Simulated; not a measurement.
# What HF and r²SCAN cost for SiN4H3Cl

SiN4H3Cl (SMILES N#[N+][SiH-](Cl)=NN) has 9 atoms, and is taken here as neutral and with spin multiplicity 1. A run at the r²SCAN-D4/def2-SVP level (107 basis functions) took 1.8 s, on 2 threads of an Arm Neoverse V2. Every run below took under ten seconds.

Neighbour distances include: Si–Cl 2.03 Å, Si–N 1.65 to 1.81 Å, N–N 1.13 to 1.34 Å, Si–H 1.44 Å. Single points, computed with an electronic-structure code. Hardware for each run: 2 threads of an Arm Neoverse V2.

| Method | Basis | Energy (hartree) | Wall time | Notes |
| --- | --- | --- | --- | --- |
| r²SCAN-D4 | def2-SVP (107 functions) | −969.90180 | 1.8 s | no search from other starts |
| HF | STO-3G (41 functions) | −956.76489 | 0.16 s |  |

No ratio is drawn from the two times, since the runs differ in settings.

The r²SCAN-D4/def2-SVP run was launched with `dft run input.yaml --threads 2 --pin off --max-ram 4350MiB --events-out events.jsonl --progress --plain --runs-dir runs`.

Times are wall-clock times, each measured once on a shared host, where other jobs can slow it. The times of the program are those of a development build of December 2026. Unless noted, its times include a search for a lower state from other starts. Results belong to these settings; their convergence is not shown here.
